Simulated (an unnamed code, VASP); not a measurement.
What PBE and r²SCAN cost for Zn2TlSb2

The system is a crystal of composition Zn2TlSb2. A run at the r²SCAN level (10 atoms, 4×4×4 k mesh) took 13 min in VASP, with 1 MPI rank on an AMD EPYC (Zen 5).

Starting cell: 10 atoms, space group I4cm, edges of 7.096 Å, angles of 106.2°, 106.2° and 116.3°, 27.21 Å³ per atom. Relaxation of cell and atoms, run with the unnamed code. Settings: plane waves to 420 eV with PAW; an 8×8×8 k mesh; no spin polarisation; PBE. Result: relaxed volume 27.15 Å³/atom, no gap.

Another cell: 10 atoms, space group I4cm, edges of 6.650 Å, angles of 106.6°, 106.6° and 115.4°, 22.46 Å³ per atom. Single point with forces and stress, computed with VASP 6.6.1. Settings: plane waves to 550 eV with PAW (Sb, Tl_d, Zn); a 4×4×4 k mesh; no spin polarisation. r²SCAN took 13 min with 1 MPI rank on an AMD EPYC (Zen 5). Result: no gap, pressure 10.1 GPa, largest force 0.021 eV/Å.

The time of r²SCAN includes a first step with PBE, which took 3.4 min.

Each step of the r²SCAN run was launched with:
    mpirun -np 1 vasp_std > vasp.out

Each time is the wall time of a single run on a host shared with other jobs, which makes it rough. Results belong to these settings; their convergence is not shown here.
